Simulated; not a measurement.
# Timings for C6H8ClF: r²SCAN, CCSD(T) and more

C6H8ClF (SMILES FC1C=CCCC1Cl) has 16 atoms, and is taken here as neutral and with spin multiplicity 1. A run at the CCSD(T)/def2-SVP level (156 basis functions) took 34 s, on 4 threads of an Intel Xeon Platinum 8259CL (Cascade Lake). Every run below took under a minute.

Neighbour distances: C–Cl 1.82 Å, C–F 1.40 Å, C–C 1.34 to 1.53 Å, C–H 1.09 to 1.11 Å. Single points, run with an electronic-structure code. Each one ran with 4 threads of an Intel Xeon Platinum 8259CL (Cascade Lake).

| Method | Basis | Energy (hartree) | Correlation energy (hartree) | Wall time | Notes |
| --- | --- | --- | --- | --- | --- |
| MP2 | def2-TZVPP (371 functions) | −792.35794 | −1.42659 | 13 s | 12 frozen orbitals |
| CCSD(T) | def2-SVP (156 functions) | −791.63659 | −1.24042 | 34 s | 12 frozen orbitals |

No cost ratio is given, since the runs differ in settings.

Another geometry was used too. Neighbour distances: C–Cl 1.79 Å, C–F 1.38 Å, C–C 1.32 to 1.53 Å, C–H 1.08 to 1.10 Å. Single point, computed with an electronic-structure code. Settings: def2-SVP (156 functions); no search from other starts. r²SCAN-D4 took 2.1 s on 4 threads of an Intel Xeon Platinum 8259CL (Cascade Lake). Result: energy −792.88014 hartree.

The CCSD(T)/def2-SVP run was launched with `dft run input.yaml --threads 4 --pin off --max-ram 7830MiB --events-out events.jsonl --progress --plain --runs-dir runs`.

Times are wall-clock times, each measured once on a host shared with other jobs, which makes it rough. The times of the program are those of a development build of December 2026. Unless noted, its times include a search for a lower state from other starts. Results belong to these settings; their convergence is not shown here.
